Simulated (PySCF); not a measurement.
# C6H7FN2 at 2 levels of theory: results, times and hardware

C6H7FN2 (SMILES Fc1ccnn1C1CC1) has 16 atoms, and is taken here as neutral and with spin multiplicity 1. An NMR calculation at the B3LYP/pcSseg-1 level (188 basis functions) finished in 22 s in PySCF, on 1 thread of an Intel Xeon Platinum 8581C (Emerald Rapids).

Neighbour distances include: C–F 1.34 Å, N–N 1.33 Å, C–N 1.32 to 1.42 Å, C–C 1.37 to 1.50 Å. NMR calculations, computed with PySCF 2.14.0 (with in-house routines). Settings: pcSseg-1 (188 functions); density fitting. Each one ran with 1 thread of an Intel Xeon Platinum 8581C (Emerald Rapids).

| Method | Mean C shielding (ppm) | Mean H shielding (ppm) | HOMO–LUMO gap (eV) | Wall time |
| --- | --- | --- | --- | --- |
| BP86 | 108.2 | 28.65 | 5.49 | 32 s |
| B3LYP | 106.9 | 28.78 | 7.19 | 22 s |

At the same numerical settings on the same kind of machine, B3LYP took about 0.68 times as long as BP86. A ratio under one can come from fewer iterations or a quieter host.

Times are wall-clock times, each measured once on a shared host, where other jobs can slow it. The results hold for the settings shown, and need not be converged.
